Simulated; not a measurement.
# What LDA and CCSD(T) cost for Al2GeNH5

Al2GeNH5 has 9 atoms, and is taken here as neutral and with spin multiplicity 1. A run at the CCSD(T)/def2-TZVPP level (233 basis functions) needed 58 s, on 4 threads of an Intel Xeon Platinum 8259CL (Cascade Lake). Every run below took under a minute.

Neighbour distances include: Al–Ge 2.37 to 2.63 Å, Ge–N 2.03 Å, Al–Al 2.47 Å, Al–N 1.95 Å. Single points, run with an electronic-structure code. Each one ran with 4 threads of an Intel Xeon Platinum 8259CL (Cascade Lake).

| Method | Basis | Energy (hartree) | Correlation energy (hartree) | HOMO–LUMO gap (eV) | Dipole (D) | Wall time | Notes |
| --- | --- | --- | --- | --- | --- | --- | --- |
| LDA | def2-TZVPP (233 functions) | −2613.93537 | – | 2.48 | – | 1.4 s |  |
| revPBE-D4 | def2-TZVPP (233 functions) | −2619.40362 | – | 2.55 | – | 1.9 s |  |
| B97M-V | def2-TZVPP (233 functions) | −2619.15689 | – | 2.78 | – | 7.0 s |  |
| r²SCAN-D4 | def2-TZVPP (233 functions) | −2619.57312 | – | 2.81 | 3.05 | 4.4 s | also forces |
| BHLYP-D4 | def2-TZVPP (233 functions) | −2619.61476 | – | 5.27 | – | 3.2 s |  |
| HSE06-D4 | def2-TZVPP (233 functions) | −2619.10156 | – | 3.20 | – | 3.5 s |  |
| PBE0-D4 | def2-TZVPP (233 functions) | −2619.11625 | – | 3.94 | – | 3.1 s |  |
| PBE-QIDH | def2-TZVPP (233 functions) | −2618.59176 | – | – | – | 6.0 s | 20 frozen orbitals |
| MP2 | def2-QZVPP (436 functions) | −2617.56715 | −0.92228 | – | – | 22 s | 20 frozen orbitals |
| RPA@PBE | def2-TZVPP (233 functions) | −2617.58223 | −1.06178 | – | – | 4.0 s | 20 frozen orbitals |
| CCSD(T) | def2-TZVPP (233 functions) | −2617.28110 | −0.69383 | – | – | 58 s | 20 frozen orbitals |

With matching settings and hardware, PBE-QIDH/def2-TZVPP took about 4.3 times as long as LDA/def2-TZVPP, RPA@PBE/def2-TZVPP about 2.8 times and CCSD(T)/def2-TZVPP about 41 times. No ratio to LDA/def2-TZVPP is drawn for r²SCAN-D4/def2-TZVPP or MP2/def2-QZVPP, since the runs differ in settings.

The CCSD(T)/def2-TZVPP run was launched with `dft run in.yaml --threads 4 --pin off --events-out ev --progress --plain --max-ram 10444MiB`.

Times are wall-clock times, each measured once on a host shared with other jobs, which makes it rough. The program was a development build of December 2026, and later builds may differ in speed. Unless noted, its times include a search for a lower state from other starts. Results belong to these settings; their convergence is not shown here.
